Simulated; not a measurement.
# How long does CCSD(T) take for Si2H4Cl?

Si2H4Cl has 7 atoms, and is taken here with a charge of +1 and with spin multiplicity 1. A run at the CCSD(T)/def2-TZVPP level (182 basis functions) needed 21 s, on 2 threads of an Arm Neoverse V2. Every run below took under a minute.

Neighbour distances: Si–Cl 2.19 to 2.32 Å, Si–Si 2.37 Å, Si–H 1.47 Å, H–H 0.76 Å. No bond of normal length joins Si2H2Cl and H2, which come within 2.23 Å. Single points, run with an electronic-structure code. Settings: def2-TZVPP (182 functions). Each run used 2 threads of an Arm Neoverse V2.

| Method | Energy (hartree) | Correlation energy (hartree) | HOMO–LUMO gap (eV) | Wall time | Notes |
| --- | --- | --- | --- | --- | --- |
| PBE-D4 | −1040.80997 | – | – | 1.7 s |  |
| r²SCAN-D4 | −1041.20224 | – | – | 3.7 s |  |
| B3LYP-D4 | −1041.36073 | – | – | 2.2 s |  |
| PBE0-D4 | −1040.89708 | – | 3.90 | 2.4 s |  |
| ωB97M-V | −1041.22035 | – | – | 7.0 s |  |
| CCSD(T) | −1039.90384 | −0.49508 | – | 21 s | 15 frozen orbitals |

At the same numerical settings on the same kind of machine, r²SCAN-D4 took about 2.2 times as long as PBE-D4, ωB97M-V about 4.1 times and CCSD(T) about 12 times.

The CCSD(T) run was launched with `dft run in.yaml --threads 2 --pin off --events-out ev --progress --plain --max-ram 4352MiB`.

Times are wall-clock times, each measured once on a shared host, where other jobs can slow it. The times of the program are those of a development build of December 2026. Unless noted, its times include a search for a lower state from other starts. Results belong to these settings; their convergence is not shown here.
